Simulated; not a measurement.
# What HF and r²SCAN cost for C6H5BrO

C6H5BrO (SMILES C=Cc1occc1Br) has 13 atoms, and is taken here as neutral and with spin multiplicity 1. A run at the r²SCAN-D4/def2-SVP level (155 basis functions) finished in 2.2 s, on 4 threads of an Arm Neoverse V1.

Neighbour distances: C–Br 1.88 Å, C–O 1.34 to 1.36 Å, C–C 1.33 to 1.44 Å, C–H 1.07 to 1.08 Å. Single points, computed with an electronic-structure code. Each one ran with 4 threads of an Arm Neoverse V1.

| Method | Basis | Energy (hartree) | Wall time | Notes |
| --- | --- | --- | --- | --- |
| r²SCAN-D4 | def2-SVP (155 functions) | −2880.26319 | 2.2 s | no search from other starts |
| HF | STO-3G (58 functions) | −2845.78922 | 0.28 s |  |

No cost ratio is given, since the runs differ in settings.

The r²SCAN-D4/def2-SVP run was launched with `dft run input.yaml --threads 4 --pin off --max-ram 7830MiB --events-out events.jsonl --progress --plain --runs-dir runs`.

Times are wall-clock times, each measured once on a shared host, where other jobs can slow it. The program was a development build of December 2026, and later builds may differ in speed. Unless noted, its times include a search for a lower state from other starts. Results belong to these settings; their convergence is not shown here.
